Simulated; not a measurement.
# The cost of calculations on CH6BFMgSi

CH6BFMgSi has 11 atoms, and is taken here as neutral and with spin multiplicity 1. A run at the r²SCAN-D4/def2-SVP level (108 basis functions) finished in 2.3 s, on 2 threads of an Arm Neoverse V1. Every run below took under ten seconds.

Neighbour distances include: Mg–F 1.70 Å, B–Si 1.97 Å, Mg–C 2.14 Å, Mg–B 2.21 Å. Single points, computed with an electronic-structure code. Each run used 2 threads of an Arm Neoverse V1.

| Method | Basis | Energy (hartree) | Wall time | Notes |
| --- | --- | --- | --- | --- |
| r²SCAN-D4 | def2-SVP (108 functions) | −655.59255 | 2.3 s | no search from other starts |
| HF | STO-3G (39 functions) | −646.05817 | 0.18 s |  |

No cost ratio is given, since the runs differ in settings.

The r²SCAN-D4/def2-SVP run was launched with `dft run input.yaml --threads 2 --pin off --max-ram 4350MiB --events-out events.jsonl --progress --plain --runs-dir runs`.

Times are wall-clock times, each measured once on a host shared with other jobs, which makes it rough. The program was a development build of December 2026, and later builds may differ in speed. Unless noted, its times include a search for a lower state from other starts. Results belong to these settings; their convergence is not shown here.
